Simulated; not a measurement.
CH4AlO: results and run times by method

CH4AlO has 7 atoms, and is taken here as neutral and with spin multiplicity 2. A run at the CCSD(T)/def2-QZVPP level (304 basis functions) took 4.9 s, on one NVIDIA H100 GPU and 4 threads of an AMD EPYC 7R13 (Zen 3).

Neighbour distances: Al–O 1.72 Å, Al–C 1.97 Å, O–H 0.96 Å, C–H 1.10 Å. Single points, computed with an electronic-structure code. Settings: def2-SVP (66 functions); unrestricted. Each run used 1 thread of an Arm Neoverse V1.

Method   Energy (hartree)  Correlation energy (hartree)  Wall time  Notes
BLYP     −357.97544        –                             1.9 s
SVWN5    −356.03564        –                             1.0 s
r²SCAN   −357.92605        –                             4.5 s
HF       −356.83689        –                             0.70 s
B3LYP    −358.03786        –                             2.6 s
PBE0-D4  −357.77284        –                             2.5 s
ωB97M-V  −357.94179        –                             11 s
B2PLYP   −357.77871        –                             2.6 s      7 frozen orbitals
MP2      −357.22009        −0.38320                      0.58 s     7 frozen orbitals
RPA@PBE  −357.44306        −0.63386                      4.2 s      7 frozen orbitals
CCSD(T)  −357.25726        −0.42037                      4.5 s      7 frozen orbitals

No ratio to BLYP is drawn for the higher levels, because of different settings or searches for a lower state. MP2 gives 91 % of the correlation energy of CCSD(T).

Another geometry was used too. Neighbour distances: Al–O 1.70 Å, Al–C 1.97 Å, O–H 0.96 Å, C–H 1.09 to 1.10 Å. The geometry need not be a minimum. Single points, run with an electronic-structure code. Settings: unrestricted.

Method   Basis                       Energy (hartree)  Correlation energy (hartree)  Wall time  Hardware                                            Notes
PBE-D4   def2-TZVPP (160 functions)  −357.97184        –                             1.1 s      4 threads, AMD EPYC 7R13 (Zen 3)
CCSD(T)  def2-QZVPP (304 functions)  −357.63428        −0.55443                      4.9 s      1 × NVIDIA H100 + 4 threads, AMD EPYC 7R13 (Zen 3)  7 frozen orbitals

No cost ratio is given, since the runs differ in hardware and settings.

The CCSD(T)/def2-QZVPP run was launched with:
    dft run in.yaml --threads 4 --pin off --events-out ev --progress --plain --max-ram 46080MiB --backend cuda --devices 0, --max-vram 37GiB

Each time is the wall time of a single run on a host shared with other jobs, which makes it rough. Other jobs may have used the GPU too. The times of the program are those of a development build of December 2026. Unless noted, its times include a search for a lower state from other starts. Results belong to these settings; their convergence is not shown here.
